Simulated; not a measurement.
# The cost of calculations on Pd3H3

Pd3H3 has 6 atoms, and is taken here with a charge of +1 and with spin multiplicity 1. A run at the CCSD(T)/def2-TZVP level (138 basis functions) needed 2.6 min, on 4 threads of an Arm Neoverse V2, building on an earlier run. Every run below took under five minutes.

Neighbour distances: Pd–Pd 2.54 to 2.55 Å, Pd–H 1.70 to 2.08 Å. Single points, computed with an electronic-structure code. Settings: def2-TZVP (138 functions); no search from other starts; core potential; started from an earlier run. Each run used 4 threads of an Arm Neoverse V2.
- PBE-D4 (also forces): 2.1 s; energy −385.33745 hartree, HOMO–LUMO gap 0.25 eV
- r²SCAN-D4: 3.9 s; energy −385.39919 hartree, HOMO–LUMO gap 0.46 eV
- B3LYP-D4: 2.8 s; energy −385.39672 hartree, HOMO–LUMO gap 2.09 eV
- BHLYP-D4: 4.2 s; energy −384.87296 hartree, HOMO–LUMO gap 4.44 eV
- PBE0-D4: 3.2 s; energy −385.21425 hartree, HOMO–LUMO gap 2.52 eV
- CCSD(T) (no frozen orbitals): 2.6 min; energy −384.05851 hartree, correlation energy −1.55091 hartree

No ratio to PBE-D4 is drawn for the higher levels, since the runs differ in settings.

The CCSD(T) run was launched with `dft run in.yaml --threads 4 --pin off --events-out ev --progress --plain --max-ram 3916MiB`.

Each time is the wall time of a single run on a host shared with other jobs, which makes it rough. The program was a development build of December 2026, and later builds may differ in speed. Results belong to these settings; their convergence is not shown here.
